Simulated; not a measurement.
# Cu4Sn3 at 2 levels of theory: results, times and hardware

The system is a crystal of composition Cu4Sn3. A run at the r²SCAN level (14 atoms, 6×6×6 k mesh) took 2.4 min, on 1 thread of an Intel Xeon 6975P-C (Granite Rapids). Every run below took under ten minutes.

Cell: 14 atoms, space group Cmcm, edges of 7.421, 7.421 and 5.306 Å, angles of 90°, 90° and 59.8°, 18.05 Å³ per atom. Single points with forces and stress, computed with an electronic-structure code. Settings: a 6×6×6 k mesh; no spin polarisation. Each run used 1 thread of an Intel Xeon 6975P-C (Granite Rapids).

| Method | Basis | Gap (eV) | Pressure (GPa) | Largest force (eV/Å) | Wall time | Notes |
| --- | --- | --- | --- | --- | --- | --- |
| PBE | PAW, 420 eV | none | 0.0 | 0.007 | 5.2 min | also bands on a path, DOS, populations and fields on a grid |
| r²SCAN | PAW, 500 eV | none | −3.4 | 0.111 | 2.4 min |  |

No ratio is drawn from the two times, since the runs differ in settings.

The r²SCAN run was launched with `dft run input.yaml --threads 1 --pin off --max-ram 2560MiB --backend cpu --events-out ev --progress --plain --runs-dir out`.

Times are wall-clock times, each measured once on a shared host, where other jobs can slow it. The times of the program are those of a development build of December 2026. The results hold for the settings shown, and need not be converged.
